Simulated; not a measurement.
How long does CCSD(T) take for CH11AlBInSi2?

CH11AlBInSi2 has 17 atoms, and is taken here with a charge of +1 and with spin multiplicity 2. A run at the CCSD(T)/def2-TZVPP level (392 basis functions) needed 4.0 min, on one NVIDIA H100 GPU and 2 threads of an AMD EPYC 7R13 (Zen 3).

Neighbour distances include: In–C 2.13 Å, In–B 2.43 Å, Si–Si 2.35 Å, Al–Si 2.42 Å. Single points, computed with an electronic-structure code. Settings: unrestricted; core potential. Hardware for each run: one NVIDIA H100 GPU and 2 threads of an AMD EPYC 7R13 (Zen 3).

Method     Basis                       Energy (hartree)  Correlation energy (hartree)  Wall time  Notes
PBE-D4     def2-TZVPP (392 functions)  −1080.30671       –                             7.5 s
r²SCAN-D4  def2-TZVPP (392 functions)  −1080.78932       –                             9.1 s
B3LYP-D4   def2-TZVPP (392 functions)  −1081.00294       –                             14 s
PBE0-D4    def2-TZVPP (392 functions)  −1080.40182       –                             7.5 s
ωB97M-V    def2-TZVPP (392 functions)  −1080.65138       –                             31 s
B2PLYP     def2-TZVPP (392 functions)  −1080.17490       –                             17 s       21 frozen orbitals
MP2        def2-QZVPP (736 functions)  −1078.82681       −1.13186                      30 s       21 frozen orbitals
CCSD(T)    def2-TZVPP (392 functions)  −1078.68563       −1.02038                      4.0 min    21 frozen orbitals

No ratio to PBE-D4/def2-TZVPP is drawn for the higher levels, because of different settings or searches for a lower state.

The CCSD(T)/def2-TZVPP run was launched with:
    dft run in.yaml --threads 2 --pin off --events-out ev --progress --plain --max-ram 22528MiB --backend cuda --devices 0, --max-vram 18GiB

Times are wall-clock times, each measured once on a host shared with other jobs, which makes it rough. Other jobs may have used the GPU too. The program was a development build of December 2026, and later builds may differ in speed. Unless noted, its times include a search for a lower state from other starts. The results hold for the settings shown, and need not be converged.
